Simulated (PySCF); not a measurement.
# C2H4F2Si at 2 levels of theory: results, times and hardware

C2H4F2Si (SMILES FC=C(F)[SiH3]) has 9 atoms, and is taken here as neutral and with spin multiplicity 1. A TDDFT calculation at the PBE0/def2-SVPD level (142 basis functions) finished in 9.1 s in PySCF, on 1 thread of an Arm Neoverse V2.

Neighbour distances include: Si–C 1.89 Å, C–F 1.34 to 1.35 Å, C–C 1.32 Å, Si–H 1.46 Å. TDDFT calculations with polarisability, computed with PySCF 2.14.0 (with in-house routines). Settings: def2-SVPD (142 functions); density fitting. Each run used 1 thread of an Arm Neoverse V2.
- PW91 (1 singlet and 2 triplets): 9.8 s; lowest singlet excitation 5.67 eV, HOMO–LUMO gap 5.25 eV
- PBE0 (6 singlets and 2 triplets): 9.1 s; lowest singlet excitation 6.31 eV, HOMO–LUMO gap 7.53 eV

No cost ratio is given, since the runs differ in settings.

Each time is the wall time of a single run on a shared host, where other jobs can slow it. The results hold for the settings shown, and need not be converged.
